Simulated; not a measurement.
# Timings for GaGeH4F: r²SCAN, CCSD(T) and more

GaGeH4F has 7 atoms, and is taken here as neutral and with spin multiplicity 1. A run at the CCSD(T)/def2-TZVP level (151 basis functions) needed 36 s, on 2 threads of an Arm Neoverse V2. Every run below took under a minute.

Neighbour distances include: Ga–Ge 2.81 Å, Ge–F 1.99 Å, Ga–F 1.94 Å, Ge–H 1.59 to 1.75 Å. Single points, computed with an electronic-structure code. Each run used 2 threads of an Arm Neoverse V2.
- PBE0 (def2-TZVPD, 184 functions; also forces): 5.4 s; energy −4103.54446 hartree, HOMO–LUMO gap 5.46 eV, dipole 0.96 D
- CCSD(T) (def2-TZVP, 151 functions; 19 frozen orbitals): 36 s; energy −4101.20758 hartree, correlation energy −0.77359 hartree

No cost ratio is given, since the runs differ in settings.

Another geometry was used too. Neighbour distances include: Ga–Ge 2.85 Å, Ge–F 2.15 Å, Ga–F 1.90 Å, Ge–H 1.62 to 1.88 Å. Single point, computed with an electronic-structure code. Settings: def2-SVP (98 functions); no search from other starts. r²SCAN-D4 took 1.5 s on 2 threads of an Arm Neoverse V2. Result: energy −4103.46373 hartree.

The CCSD(T)/def2-TZVP run was launched with `dft run input.yaml --threads 2 --pin off --max-ram 4350MiB --events-out events.jsonl --progress --plain --runs-dir runs`.

Each time is the wall time of a single run on a host shared with other jobs, which makes it rough. The times of the program are those of a development build of December 2026. Unless noted, its times include a search for a lower state from other starts. Results belong to these settings; their convergence is not shown here.
